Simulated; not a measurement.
# Ti31SiO63: results and run times by method

The system is a supercell of composition Ti31SiO63 with a charge of +2 per cell. A run at the HSE06 level (95 atoms, 1×1×1 k mesh) finished in 3.8 min, on 8 threads of an Arm Neoverse V2. Every run below took under five minutes.

Cell: 95 atoms, edges of 11.017, 11.017 and 13.134 Å, angles of 53.4°, 53.4° and 73.2°, 10.76 Å³ per atom. Single points with forces, computed with an electronic-structure code. Settings: no spin polarisation. Hardware for each run: 8 threads of an Arm Neoverse V2.

| Method | Basis | k mesh | Gap (eV) | Largest force (eV/Å) | Wall time |
| --- | --- | --- | --- | --- | --- |
| PBE | PAW (an earlier set), 420 eV | 1×1×1 shifted | 2.09 | 0.105 | 22 s |
| r²SCAN | PAW (an earlier set), 500 eV | 1×1×1 | 2.34 | 0.315 | 20 s |
| HSE06 | PAW (an earlier set), 420 eV | 1×1×1 | 3.53 | 0.651 | 3.8 min |

No ratio to PBE is drawn for r²SCAN or HSE06, since the runs differ in settings.

The HSE06 run was launched with `dft run input.yaml --threads 8 --pin off --max-ram 19783MiB --backend cpu --events-out ev --progress --plain --runs-dir out`.

Times are wall-clock times, each measured once on a shared host, where other jobs can slow it. The program was a development build of December 2026, and later builds may differ in speed. Gaps lie between the cell's highest filled and lowest empty level on the k mesh. The 1×1×1 mesh is coarse, and a denser one would cost more. The results hold for the settings shown, and need not be converged.
